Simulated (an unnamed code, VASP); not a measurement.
# The cost of calculations on Mg32O32F

The system is a supercell of composition Mg32O32F with a charge of −1 per cell. A run at the HSE06 level (65 atoms, 1×1×1 k mesh) finished in 24 s in the unnamed code, on one NVIDIA H100 GPU and 2 threads of an AMD EPYC 7R13 (Zen 3).

Cell: 65 atoms, edges of 8.429 Å, angles of 90°, 9.21 Å³ per atom. Single points with forces, populations and analysis of states, run with the unnamed code. Settings: no spin polarisation. Hardware for each run: one NVIDIA H100 GPU and 2 threads of an AMD EPYC 7R13 (Zen 3).

| Method | Basis | k mesh | Gap (eV) | Largest force (eV/Å) | Wall time | Notes |
| --- | --- | --- | --- | --- | --- | --- |
| PBE | PAW, 420 eV | 1×1×1 shifted | 5.03 | 0.037 | 3.8 s | symmetry off |
| PBEsol | PAW, 420 eV | 1×1×1 | 4.03 | 0.040 | 5.3 s |  |
| r²SCAN | PAW, 500 eV | 1×1×1 shifted | 5.87 | 0.082 | 5.7 s | symmetry off |
| HSE06 | PAW, 420 eV | 1×1×1 | 5.97 | 0.119 | 24 s |  |

No ratio to PBE is drawn for r²SCAN or HSE06, since the runs differ in settings. From PBEsol to HSE06 the gap goes from 4.03 to 5.97 eV.

The cell is the same as above. Single points with forces and stress, computed with VASP 6.6.1. Settings: plane waves to 520 eV with PAW (F, Mg, O); no spin polarisation.

| Method | k mesh | Largest force (eV/Å) | Hardware | Notes |
| --- | --- | --- | --- | --- |
| PBEsol | 1×1×1 shifted | 0.030 | 1 MPI rank, Intel Xeon Platinum 8259CL (Cascade Lake) | symmetry off; also fields on a grid |
| r²SCAN | 1×1×1 shifted | 0.115 | 1 MPI rank, AMD EPYC 7R43 (Zen 3) | symmetry off |
| HSE06 | 1×1×1 | 0.098 | 1 MPI rank, Intel Xeon Platinum 8259CL (Cascade Lake) | PRECFOCK = Fast |

The HSE06 (unnamed code) run was launched with `dft run in.yaml --threads 2 --pin off --max-ram 20900MiB --runs-dir r --events-out ev --progress --plain --backend cuda --devices 0, --max-vram 18GiB`.

Each time is the wall time of a single run on a shared host, where other jobs can slow it. Other jobs may have used the GPU too. The unnamed code was a development build of December 2026, and later builds may differ in speed. Gaps lie between the cell's highest filled and lowest empty level on the k mesh. The 1×1×1 mesh is coarse, and a denser one would cost more. Results belong to these settings; their convergence is not shown here.
